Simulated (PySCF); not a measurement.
# What HCTH407 and PBE0 cost for C7H8NS

C7H8NS (SMILES CC([S-])c1ccccn1) has 17 atoms, and is taken here with a charge of −1 and with spin multiplicity 1. An NMR calculation at the PBE0/pcSseg-1 level (200 basis functions) needed 38 s in PySCF, on 1 thread of an Arm Neoverse V1. Every run below took under five minutes.

Neighbour distances: C–S 1.82 Å, C–N 1.32 to 1.34 Å, C–C 1.37 to 1.52 Å, C–H 1.08 to 1.10 Å. NMR calculations with field gradients and a triplet excitation, computed with PySCF 2.14.0 (with in-house routines). Settings: density fitting. Each one ran with 1 thread of an Arm Neoverse V1.
- HCTH407 (6-31++G**, 214 functions): 69 s; mean C shielding 93.2 ppm, mean H shielding 27.09 ppm, HOMO–LUMO gap 1.76 eV
- B97-2 (pcSseg-1, 200 functions): 38 s; mean C shielding 77.5 ppm, mean H shielding 27.30 ppm, HOMO–LUMO gap 3.34 eV
- PBE0 (pcSseg-1, 200 functions): 38 s; mean C shielding 76.0 ppm, mean H shielding 27.14 ppm, HOMO–LUMO gap 3.60 eV

No ratio to HCTH407/6-31++G** is drawn for B97-2/pcSseg-1 or PBE0/pcSseg-1, since the runs differ in settings.

Times are wall-clock times, each measured once on a host shared with other jobs, which makes it rough. Results belong to these settings; their convergence is not shown here.
